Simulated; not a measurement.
# The cost of calculations on CMgO2S

CMgO2S has 5 atoms, and is taken here as neutral and with spin multiplicity 3, which need not be its ground state. A run at the PBE0/def2-TZVPD level (198 basis functions) took 29 s, on 2 threads of an Arm Neoverse V1. Every run below took under a minute.

Neighbour distances include: Mg–S 2.26 Å, C–S 1.98 Å, Mg–O 1.90 Å, Mg–C 2.43 Å. Single point, run with an electronic-structure code. Settings: def2-TZVPD (198 functions); unrestricted. PBE0 took 29 s on 2 threads of an Arm Neoverse V1. Result: energy −786.45257 hartree.

Another geometry was used too. Neighbour distances include: Mg–S 2.24 Å, C–S 1.94 Å, Mg–O 1.87 Å, Mg–C 2.44 Å. Single point, run with an electronic-structure code. Settings: def2-SVP (78 functions); unrestricted; no search from other starts. r²SCAN-D4 took 5.7 s on 2 threads of an Arm Neoverse V1. Result: energy −786.32320 hartree.

The PBE0/def2-TZVPD run was launched with `dft run input.yaml --threads 2 --pin off --max-ram 4350MiB --events-out events.jsonl --progress --plain --runs-dir runs`.

Each time is the wall time of a single run on a host shared with other jobs, which makes it rough. The program was a development build of December 2026, and later builds may differ in speed. Unless noted, its times include a search for a lower state from other starts. Results belong to these settings; their convergence is not shown here.
